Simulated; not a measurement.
# What LDA and CCSD(T) cost for CH3AlClFSi

CH3AlClFSi (SMILES F[Si]1(Cl)[CH2][AlH]1) has 8 atoms, and is taken here as neutral and with spin multiplicity 1. A run at the CCSD(T)/def2-TZVPP level (230 basis functions) took 2.7 min, on 2 threads of an Arm Neoverse V1. Every run below took under five minutes.

Neighbour distances include: Si–Cl 2.06 Å, Al–Si 2.32 Å, Si–F 1.60 Å, Si–C 1.86 Å. Single points, computed with an electronic-structure code. Each run used 2 threads of an Arm Neoverse V1.

| Method | Basis | Energy (hartree) | Correlation energy (hartree) | HOMO–LUMO gap (eV) | Dipole (D) | Wall time | Notes |
| --- | --- | --- | --- | --- | --- | --- | --- |
| LDA | def2-TZVPP (230 functions) | −1127.34122 | – | 2.42 | – | 2.0 s |  |
| BLYP-D4 | def2-TZVPP (230 functions) | −1132.02130 | – | 2.58 | – | 3.8 s |  |
| B97M-V | def2-TZVPP (230 functions) | −1131.75666 | – | 2.89 | – | 16 s |  |
| r²SCAN-D4 | def2-TZVPP (230 functions) | −1131.89188 | – | 2.98 | 2.85 | 9.0 s | also forces |
| CAM-B3LYP-D4 | def2-TZVPP (230 functions) | −1132.01873 | – | 6.56 | – | 7.0 s |  |
| HSE06-D4 | def2-TZVPP (230 functions) | −1131.48566 | – | 3.56 | – | 6.5 s |  |
| PBE0-D4 | def2-TZVPP (230 functions) | −1131.51246 | – | 4.32 | – | 5.5 s |  |
| PBE-QIDH | def2-TZVPP (230 functions) | −1131.23008 | – | – | – | 12 s | 17 frozen orbitals |
| MP2 | def2-QZVPP (414 functions) | −1130.45599 | −0.86352 | – | – | 35 s | 17 frozen orbitals |
| RPA@PBE | def2-TZVPP (230 functions) | −1130.79287 | −1.30180 | – | – | 8.0 s | 17 frozen orbitals |
| CCSD(T) | def2-TZVPP (230 functions) | −1130.42535 | −0.86815 | – | – | 2.7 min | 17 frozen orbitals |

At the same numerical settings on the same kind of machine, PBE-QIDH/def2-TZVPP took about 5.6 times as long as LDA/def2-TZVPP, RPA@PBE/def2-TZVPP about 3.9 times and CCSD(T)/def2-TZVPP about 80 times. No ratio to LDA/def2-TZVPP is drawn for r²SCAN-D4/def2-TZVPP or MP2/def2-QZVPP, since the runs differ in settings.

The CCSD(T)/def2-TZVPP run was launched with `dft run in.yaml --threads 2 --pin off --events-out ev --progress --plain --max-ram 4352MiB`.

Each time is the wall time of a single run on a shared host, where other jobs can slow it. The program was a development build of December 2026, and later builds may differ in speed. Unless noted, its times include a search for a lower state from other starts. The results hold for the settings shown, and need not be converged.
